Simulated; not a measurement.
# KCl2 at 10 levels of theory: results, times and hardware

KCl2 has 3 atoms, and is taken here with a charge of −1 and with spin multiplicity 3, which need not be its ground state. A run at the CCSD(T)/def2-TZVPPD level (138 basis functions) finished in 17 s, on 4 threads of an Arm Neoverse V1, building on an earlier run.

Neighbour distances: K–Cl 3.14 Å. Single points, computed with an electronic-structure code. Settings: unrestricted; no search from other starts; started from an earlier run. Each one ran with 4 threads of an Arm Neoverse V1.

| Method | Basis | Energy (hartree) | Correlation energy (hartree) | Wall time | Notes |
| --- | --- | --- | --- | --- | --- |
| LDA | def2-TZVPD (128 functions) | −1515.69775 | – | 1.8 s |  |
| PBE-D4 | def2-TZVPD (128 functions) | −1519.82841 | – | 4.0 s |  |
| r²SCAN-D4 | def2-TZVPD (128 functions) | −1520.31712 | – | 9.0 s |  |
| HF | def2-TZVPD (128 functions) | −1518.23656 | – | 2.4 s |  |
| BHLYP-D4 | def2-TZVPD (128 functions) | −1520.40767 | – | 6.5 s |  |
| r²SCAN0-D4 | def2-TZVPD (128 functions) | −1520.29879 | – | 11 s |  |
| ωB97M-V | def2-TZVPD (128 functions) | −1520.30611 | – | 26 s |  |
| MP2 | def2-TZVPD (128 functions) | −1518.75408 | −0.51749 | 1.6 s | 15 frozen orbitals |
| RPA@PBE | def2-TZVPD (128 functions) | −1519.13188 | −0.95815 | 3.3 s | 15 frozen orbitals |
| CCSD(T) | def2-TZVPPD (138 functions) | −1518.82872 | −0.59209 | 17 s | 15 frozen orbitals |

No ratio to PBE-D4/def2-TZVPD is drawn for the higher levels, because of different settings or a start from an earlier run. The highest filled level lies above zero in at least one run, where the extra charge is then held only by the finite basis.

The CCSD(T)/def2-TZVPPD run was launched with `dft run in.yaml --threads 4 --pin off --events-out ev --progress --plain --max-ram 3916MiB`.

Times are wall-clock times, each measured once on a host shared with other jobs, which makes it rough. The times of the program are those of a development build of December 2026. The results hold for the settings shown, and need not be converged.
